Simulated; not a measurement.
# The cost of calculations on InAlSiNH5S

InAlSiNH5S (SMILES [NH]1[AlH][S][InH][SiH2]1) has 10 atoms, and is taken here as neutral and with spin multiplicity 1. A run at the CCSD(T)/def2-TZVPP level (277 basis functions) finished in 3.5 min, on 4 threads of an AMD EPYC 7B13 (Zen 3). Every run below took under five minutes.

Neighbour distances include: In–S 2.43 Å, In–Si 2.56 Å, Al–S 2.17 Å, Si–N 1.73 Å. Single points, computed with an electronic-structure code. Settings: core potential. Each one ran with 4 threads of an AMD EPYC 7B13 (Zen 3).

| Method | Basis | Energy (hartree) | Correlation energy (hartree) | HOMO–LUMO gap (eV) | Dipole (D) | Wall time | Notes |
| --- | --- | --- | --- | --- | --- | --- | --- |
| LDA | def2-TZVPP (277 functions) | −1173.83689 | – | 3.46 | – | 1.7 s |  |
| revPBE-D4 | def2-TZVPP (277 functions) | −1178.06989 | – | 3.63 | – | 2.7 s |  |
| B97M-V | def2-TZVPP (277 functions) | −1177.96949 | – | 3.82 | – | 10 s |  |
| r²SCAN-D4 | def2-TZVPP (277 functions) | −1178.16884 | – | 3.97 | 2.33 | 6.5 s | also forces |
| CAM-B3LYP-D4 | def2-TZVPP (277 functions) | −1178.18520 | – | 7.28 | – | 6.0 s |  |
| HSE06-D4 | def2-TZVPP (277 functions) | −1177.74809 | – | 4.51 | – | 5.5 s |  |
| PBE0-D4 | def2-TZVPP (277 functions) | −1177.77280 | – | 5.26 | – | 5.0 s |  |
| B2PLYP | def2-TZVPP (277 functions) | −1177.57964 | – | – | – | 8.0 s | 20 frozen orbitals |
| MP2 | def2-QZVPP (499 functions) | −1176.28062 | −1.09645 | – | – | 26 s | 20 frozen orbitals |
| RPA@PBE | def2-TZVPP (277 functions) | −1176.47572 | −1.40055 | – | – | 7.5 s | 20 frozen orbitals |
| CCSD(T) | def2-TZVPP (277 functions) | −1176.09147 | −0.93835 | – | – | 3.5 min | 20 frozen orbitals |

With matching settings and hardware, B2PLYP/def2-TZVPP took about 4.8 times as long as LDA/def2-TZVPP, RPA@PBE/def2-TZVPP about 4.5 times and CCSD(T)/def2-TZVPP about 130 times. No ratio to LDA/def2-TZVPP is drawn for r²SCAN-D4/def2-TZVPP or MP2/def2-QZVPP, since the runs differ in settings.

The CCSD(T)/def2-TZVPP run was launched with `dft run in.yaml --threads 4 --pin off --events-out ev --progress --plain --max-ram 10444MiB`.

Each time is the wall time of a single run on a host shared with other jobs, which makes it rough. The times of the program are those of a development build of December 2026. Unless noted, its times include a search for a lower state from other starts. Results belong to these settings; their convergence is not shown here.
